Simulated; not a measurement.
How long does CCSD(T) take for C3H11BGe?

C3H11BGe (SMILES BCC[CH2][GeH3]) has 16 atoms, and is taken here as neutral and with spin multiplicity 1. A run at the CCSD(T)/def2-SVP level (143 basis functions) needed 16 s, on 2 threads of an Intel Xeon 6975P-C (Granite Rapids). Every run below took under a minute.

Neighbour distances include: Ge–C 1.98 Å, C–C 1.53 Å, B–C 1.56 Å, Ge–H 1.54 to 1.55 Å. Single points, run with an electronic-structure code. Each run used 2 threads of an Intel Xeon 6975P-C (Granite Rapids).

Method   Basis                       Energy (hartree)  Correlation energy (hartree)  Wall time  Notes
MP2      def2-TZVPP (326 functions)  −2220.97738       −0.89762                      8.1 s      13 frozen orbitals
CCSD(T)  def2-SVP (143 functions)    −2220.50760       −0.84583                      16 s       13 frozen orbitals

No cost ratio is given, since the runs differ in settings.

Another geometry was used too. Neighbour distances include: Ge–C 1.97 Å, C–C 1.52 to 1.53 Å, B–C 1.57 Å, Ge–H 1.50 Å. Single point, computed with an electronic-structure code. Settings: def2-SVP (143 functions); no search from other starts. r²SCAN-D4 took 1.6 s on 2 threads of an Intel Xeon 6975P-C (Granite Rapids). Result: energy −2222.27864 hartree, HOMO–LUMO gap 5.33 eV.

The CCSD(T)/def2-SVP run was launched with:
    dft run input.yaml --threads 2 --pin off --max-ram 5220MiB --events-out events.jsonl --progress --plain --runs-dir runs

Times are wall-clock times, each measured once on a host shared with other jobs, which makes it rough. The times of the program are those of a development build of December 2026. Unless noted, its times include a search for a lower state from other starts. The results hold for the settings shown, and need not be converged.
